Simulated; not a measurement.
# How long does PBE0 take for GeSiNH6F?

GeSiNH6F has 10 atoms, and is taken here with a charge of −1 and with spin multiplicity 2. A run at the PBE0/def2-TZVPD level (228 basis functions) needed 41 s, on 2 threads of an AMD EPYC (Zen 3).

Neighbour distances include: Ge–Si 2.38 Å, Si–F 1.64 Å, Si–N 1.72 Å, Ge–H 1.54 to 1.55 Å. Single point, run with an electronic-structure code. Settings: def2-TZVPD (228 functions); unrestricted; no search from other starts. PBE0 took 41 s on 2 threads of an AMD EPYC (Zen 3). Result: energy −2524.29291 hartree.

Another geometry was used too. Neighbour distances include: Ge–Si 2.33 Å, Si–F 1.56 Å, Si–N 1.61 Å, Ge–H 1.59 to 1.73 Å. No bond of normal length joins GeSiNH5F and H, which come within 1.92 Å. The geometry need not be a minimum. Single point, run with an electronic-structure code. Settings: aug-cc-pVDZ (163 functions); unrestricted. SVWN5 took 8.0 s on 4 threads of an Arm Neoverse V2. Result: energy −2519.25007 hartree.

The PBE0/def2-TZVPD run was launched with `dft run input.yaml --threads 2 --pin off --max-ram 5220MiB --events-out events.jsonl --progress --plain --runs-dir runs`.

Times are wall-clock times, each measured once on a host shared with other jobs, which makes it rough. The times of the program are those of a development build of December 2026. Unless noted, its times include a search for a lower state from other starts. Results belong to these settings; their convergence is not shown here.
